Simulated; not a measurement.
# How long does r²SCAN take for GeSi2H5?

GeSi2H5 (SMILES [SiH2+][SiH]=[GeH2]) has 8 atoms, and is taken here with a charge of +1 and with spin multiplicity 1. A run at the r²SCAN-D4/def2-SVP level (93 basis functions) needed 1.4 s, on 2 threads of an Intel Xeon Platinum 8259CL (Cascade Lake). Every run below took under ten seconds.

Neighbour distances: Ge–Si 2.50 Å, Si–Si 2.35 Å, Ge–H 1.58 Å, Si–H 1.47 to 1.51 Å. Single points, computed with an electronic-structure code. Each one ran with 2 threads of an Intel Xeon Platinum 8259CL (Cascade Lake).

| Method | Basis | Energy (hartree) | HOMO–LUMO gap (eV) | Wall time | Notes |
| --- | --- | --- | --- | --- | --- |
| r²SCAN-D4 | def2-SVP (93 functions) | −2658.09265 | 1.64 | 1.4 s | no search from other starts |
| HF | STO-3G (41 functions) | −2625.57511 | – | 0.26 s |  |

No cost ratio is given, since the runs differ in settings.

The r²SCAN-D4/def2-SVP run was launched with `dft run input.yaml --threads 2 --pin off --max-ram 4350MiB --events-out events.jsonl --progress --plain --runs-dir runs`.

Each time is the wall time of a single run on a shared host, where other jobs can slow it. The program was a development build of December 2026, and later builds may differ in speed. Unless noted, its times include a search for a lower state from other starts. The results hold for the settings shown, and need not be converged.
